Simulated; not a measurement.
# What PBE and r²SCAN cost for Li3YIr3Pd

The system is a crystal of composition Li3YIr3Pd. A run at the r²SCAN level (8 atoms, 8×8×6 k mesh) needed 40 s, on 1 thread of an Intel Xeon 6975P-C (Granite Rapids). Every run below took under five minutes.

Cell: 8 atoms, space group P4mm, edges of 4.257, 4.257 and 6.915 Å, angles of 90°, 15.67 Å³ per atom. Single points with forces and stress, run with an electronic-structure code. Settings: an 8×8×6 k mesh; no spin polarisation. Hardware for each run: 1 thread of an Intel Xeon 6975P-C (Granite Rapids).

| Method | Basis | Gap (eV) | Pressure (GPa) | Largest force (eV/Å) | Wall time | Notes |
| --- | --- | --- | --- | --- | --- | --- |
| PBE | PAW, 420 eV | none | 0.0 | 0.008 | 2.4 min | also bands on a path, DOS, Bader charges, populations and fields on a grid |
| r²SCAN | PAW, 500 eV | none | −2.6 | 0.442 | 40 s |  |

No cost ratio is given, since the runs differ in settings.

The r²SCAN run was launched with `dft run input.yaml --threads 1 --pin off --max-ram 2560MiB --backend cpu --events-out ev --progress --plain --runs-dir out`.

Times are wall-clock times, each measured once on a shared host, where other jobs can slow it. The times of the program are those of a development build of December 2026. The results hold for the settings shown, and need not be converged.
